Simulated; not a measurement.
GeCl2 at 2 levels of theory: results, times and hardware

The system is a crystal of composition GeCl2. A run at the r²SCAN level (6 atoms, 8×8×2 k mesh) took 82 s, on 1 thread of an Arm Neoverse N1.

Starting cell: 6 atoms, space group Cmc2_1, edges of 3.997, 3.997 and 11.811 Å, angles of 90°, 90° and 120.6°, 27.08 Å³ per atom. Relaxation of cell and atoms, computed with an electronic-structure code. Settings: plane waves to 420 eV with PAW; an 8×8×4 k mesh; no spin polarisation. PBE took 19 min on 1 thread of an Arm Neoverse N1. Result: relaxed volume 31.17 Å³/atom, gap 2.55 eV.

Another cell: 6 atoms, space group Cmc2_1, edges of 4.042, 4.042 and 13.451 Å, angles of 90°, 90° and 121.7°, 31.17 Å³ per atom. Single point with forces and stress, run with an electronic-structure code. Settings: plane waves to 500 eV with PAW; an 8×8×2 k mesh; no spin polarisation. r²SCAN took 82 s on 1 thread of an Arm Neoverse N1. Result: gap 2.85 eV, pressure −0.9 GPa, largest force 0.197 eV/Å.

The r²SCAN run was launched with:
    dft run input.yaml --threads 1 --pin off --max-ram 2560MiB --backend cpu --events-out ev --progress --plain --runs-dir out

Each time is the wall time of a single run on a host shared with other jobs, which makes it rough. The program was a development build of December 2026, and later builds may differ in speed. Gaps are read on the k mesh, which can miss the band edges. Results belong to these settings; their convergence is not shown here.
